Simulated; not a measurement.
# Timings for YbGa2Al2: PBE, r²SCAN and more

The system is a crystal of composition YbGa2Al2. A relaxation of cell and atoms at the r²SCAN level (5 atoms, 10×10×10 k mesh) finished in 43 s, on 8 threads of an Arm Neoverse V1. Every run below took under a minute.

Starting cell: 5 atoms, space group I4/mmm, edges of 6.258 Å, angles of 140.1°, 140.1° and 57.7°, 19.98 Å³ per atom. Relaxations of cell and atoms, run with an electronic-structure code. Further output: fields on a grid. Settings: a 10×10×10 k mesh; no spin polarisation. Hardware for each run: 8 threads of an Arm Neoverse V1.
- PBE (plane waves to 420 eV with PAW): 18 s; relaxed volume 19.61 Å³/atom, no gap
- PBEsol (plane waves to 420 eV with PAW): 15 s; relaxed volume 18.73 Å³/atom, no gap
- r²SCAN (plane waves to 500 eV with PAW): 43 s; relaxed volume 19.03 Å³/atom, no gap

No ratio to PBE is drawn for r²SCAN, since the runs differ in settings.

The r²SCAN run was launched with `dft run input.yaml --threads 8 --pin off --max-ram 14336MiB --backend cpu --events-out ev --progress --plain --runs-dir out`.

Each time is the wall time of a single run on a shared host, where other jobs can slow it. The times of the program are those of a development build of December 2026. The results hold for the settings shown, and need not be converged.
